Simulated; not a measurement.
# Timings for Ag2O: PBE, CCSD(T) and more

Ag2O has 3 atoms, and is taken here with a charge of +1 and with spin multiplicity 2. A run at the CCSD(T)/def2-TZVP level (111 basis functions) finished in 13 s, on 4 threads of an Arm Neoverse V2, building on an earlier run. Every run below took under a minute.

Neighbour distances: Ag–O 2.05 Å. Single points, run with an electronic-structure code. Settings: def2-TZVP (111 functions); unrestricted; no search from other starts; core potential; started from an earlier run. Each run used 4 threads of an Arm Neoverse V2.

| Method | Energy (hartree) | Correlation energy (hartree) | Wall time | Notes |
| --- | --- | --- | --- | --- |
| BLYP-D4 | −368.85265 | – | 2.9 s |  |
| PBE-D4 | −368.86187 | – | 2.5 s |  |
| r²SCAN-D4 | −368.97584 | – | 6.0 s |  |
| BHLYP-D4 | −368.70607 | – | 3.4 s |  |
| r²SCANh-D4 | −368.94062 | – | 7.0 s |  |
| ωB97X-V | −368.83747 | – | 12 s |  |
| B2PLYP | −368.58347 | – | 3.7 s | 1 frozen orbital |
| RPA@PBE | −368.33769 | −1.52923 | 2.3 s | 1 frozen orbital |
| CCSD(T) | −367.98231 | −1.08467 | 13 s | 1 frozen orbital |

No ratio to PBE-D4 is drawn for the higher levels, because of different settings or a start from an earlier run.

The CCSD(T) run was launched with `dft run in.yaml --threads 4 --pin off --events-out ev --progress --plain --max-ram 3916MiB`.

Times are wall-clock times, each measured once on a host shared with other jobs, which makes it rough. The times of the program are those of a development build of December 2026. The results hold for the settings shown, and need not be converged.
